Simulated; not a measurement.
# CHFInSi: results and run times by method

CHFInSi (SMILES F[Si]1=[CH][In]1) has 5 atoms, and is taken here as neutral and with spin multiplicity 2. A run at the CCSD(T)/def2-SVP level (77 basis functions) took 24 s, on 1 thread of an Intel Xeon Platinum 8375C (Ice Lake). Every run below took under a minute.

Neighbour distances include: In–Si 3.06 Å, In–C 2.21 Å, Si–F 1.72 Å, Si–C 1.75 Å. Single points, computed with an electronic-structure code. Settings: unrestricted; core potential. Hardware for each run: 1 thread of an Intel Xeon Platinum 8375C (Ice Lake).

| Method | Basis | Energy (hartree) | Correlation energy (hartree) | Dipole (D) | Wall time | Notes |
| --- | --- | --- | --- | --- | --- | --- |
| PBE0 | def2-TZVPD (185 functions) | −617.96891 | – | 2.27 | 15 s | also forces |
| MP2 | def2-TZVPP (168 functions) | −616.84583 | −0.76113 | – | 33 s | 11 frozen orbitals |
| CCSD(T) | def2-SVP (77 functions) | −616.31091 | −0.50897 | – | 24 s | 11 frozen orbitals |

No ratio to PBE0/def2-TZVPD is drawn for MP2/def2-TZVPP or CCSD(T)/def2-SVP, since the runs differ in settings. ⟨S²⟩ of the unrestricted determinant reaches 0.98, against 0.75 for a pure spin state. The T1 diagnostic reaches 0.049, so coupled cluster is less dependable here than usual.

Another geometry was used too. Neighbour distances include: In–Si 3.10 Å, In–C 2.31 Å, Si–F 1.67 Å, Si–C 1.82 Å. Single point, computed with an electronic-structure code. Settings: def2-SVP (77 functions); unrestricted; no search from other starts; core potential. r²SCAN-D4 took 5.1 s on 1 thread of an Intel Xeon Platinum 8375C (Ice Lake). Result: energy −617.90355 hartree.

The CCSD(T)/def2-SVP run was launched with `dft run input.yaml --threads 1 --pin off --max-ram 2610MiB --events-out events.jsonl --progress --plain --runs-dir runs`.

Each time is the wall time of a single run on a shared host, where other jobs can slow it. The times of the program are those of a development build of December 2026. Unless noted, its times include a search for a lower state from other starts. Results belong to these settings; their convergence is not shown here.
